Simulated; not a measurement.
# BH4SOCl at 2 levels of theory: results, times and hardware

BH4SOCl has 8 atoms, and is taken here as neutral and with spin multiplicity 1. A geometry optimisation at the B3LYP-D4/6-31G* level (76 basis functions) finished in 38 s, on 1 thread of an Intel Xeon Platinum 8488C (Sapphire Rapids). Every run below took under a minute.

Neighbour distances at the start include: B–Cl 1.79 Å, B–S 1.86 Å, B–O 1.35 Å, S–H 1.35 Å. No bond of normal length joins BH2SOCl and H2, which come within 2.40 Å. Geometry optimisation, computed with an electronic-structure code. Settings: 6-31G* (76 functions). B3LYP-D4 took 38 s on 1 thread of an Intel Xeon Platinum 8488C (Sapphire Rapids). Result: energy −960.96914 hartree, dipole 1.27 D.

Neighbour distances at the start include: B–Cl 1.79 Å, B–S 1.86 Å, B–O 1.33 Å, S–H 1.33 Å. No bond of normal length joins BH2SOCl and H2, which come within 2.39 Å. Geometry optimisation, computed with an electronic-structure code. Settings: def2-SVP (84 functions). HF took 48 s on 1 thread of an Arm Neoverse V2. Result: energy −958.65956 hartree, dipole 1.48 D.

The B3LYP-D4/6-31G* run was launched with `dft run input.yaml --threads 1 --pin off --max-ram 2048MiB --backend cpu --events-out ev --progress --plain --runs-dir out`.

Times are wall-clock times, each measured once on a host shared with other jobs, which makes it rough. The times of the program are those of a development build of December 2026. Unless noted, its times include a search for a lower state from other starts. The results hold for the settings shown, and need not be converged.
